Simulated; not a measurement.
# The cost of calculations on SiH2O2Cl2

SiH2O2Cl2 has 7 atoms, and is taken here with a charge of −1 and with spin multiplicity 2. A run at the PBE0-D4/def2-TZVPD level (233 basis functions) finished in 30 s, on 4 threads of an Intel Xeon at 2.5 GHz, building on an earlier run. Every run below took under a minute.

Neighbour distances: Si–Cl 2.06 Å, Si–O 1.63 Å, O–H 0.96 Å. Single points, computed with an electronic-structure code. Settings: unrestricted. Each one ran with 4 threads of an Intel Xeon at 2.5 GHz.
- PBE-D4 (def2-TZVPD, 233 functions; no search from other starts; started from an earlier run): 16 s; energy −1361.18889 hartree
- r²SCAN-D4 (def2-TZVPD, 233 functions; no search from other starts; started from an earlier run): 28 s; energy −1361.70378 hartree
- B3LYP-D4 (def2-mTZVPP, 139 functions): 22 s; energy −1361.83644 hartree
- PBE0-D4 (def2-TZVPD, 233 functions; no search from other starts; started from an earlier run): 30 s; energy −1361.28082 hartree

No ratio to PBE-D4/def2-TZVPD is drawn for r²SCAN-D4/def2-TZVPD, B3LYP-D4/def2-mTZVPP or PBE0-D4/def2-TZVPD, because of different settings or a start from an earlier run. The highest filled level lies above zero in at least one run, where the extra charge is then held only by the finite basis.

The PBE0-D4/def2-TZVPD run was launched with `dft run in.yaml --threads 4 --pin off --events-out ev --progress --plain --max-ram 3916MiB`.

Each time is the wall time of a single run on a shared host, where other jobs can slow it. The program was a development build of December 2026, and later builds may differ in speed. Unless noted, its times include a search for a lower state from other starts. Results belong to these settings; their convergence is not shown here.
